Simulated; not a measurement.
# What PBE and RPA@PBE cost for Cs9

Cs9 has 9 atoms, and is taken here with a charge of −1 and with spin multiplicity 1. A run at the RPA@PBE/def2-TZVPD level (288 basis functions) finished in 41 s, on 4 threads of an Arm Neoverse V2, building on an earlier run. Every run below took under five minutes.

Neighbour distances: Cs–Cs 5.03 to 6.07 Å. Single points, run with an electronic-structure code. Settings: def2-TZVPD (288 functions); no search from other starts; core potential; started from an earlier run. Each one ran with 4 threads of an Arm Neoverse V2.

| Method | Energy (hartree) | Correlation energy (hartree) | HOMO–LUMO gap (eV) | Wall time | Notes |
| --- | --- | --- | --- | --- | --- |
| BLYP | −181.10033 | – | 0.28 | 21 s |  |
| PBE | −181.50305 | – | 0.31 | 22 s | also forces |
| r²SCAN | −181.48914 | – | 0.37 | 42 s |  |
| HF | −178.70368 | – | 2.33 | 8.5 s |  |
| PBE0 | −181.42408 | – | 0.85 | 29 s |  |
| ωB97X-V | −181.27754 | – | 2.50 | 90 s |  |
| MP2 | −179.80645 | −1.10272 | – | 18 s | no frozen orbitals |
| RPA@PBE | −180.35848 | −1.69330 | – | 41 s | no frozen orbitals |

No ratio to PBE is drawn for the higher levels, since the runs differ in settings.

The RPA@PBE run was launched with `dft run in.yaml --threads 4 --pin off --events-out ev --progress --plain --max-ram 4787MiB`.

Times are wall-clock times, each measured once on a shared host, where other jobs can slow it. The program was a development build of December 2026, and later builds may differ in speed. The results hold for the settings shown, and need not be converged.
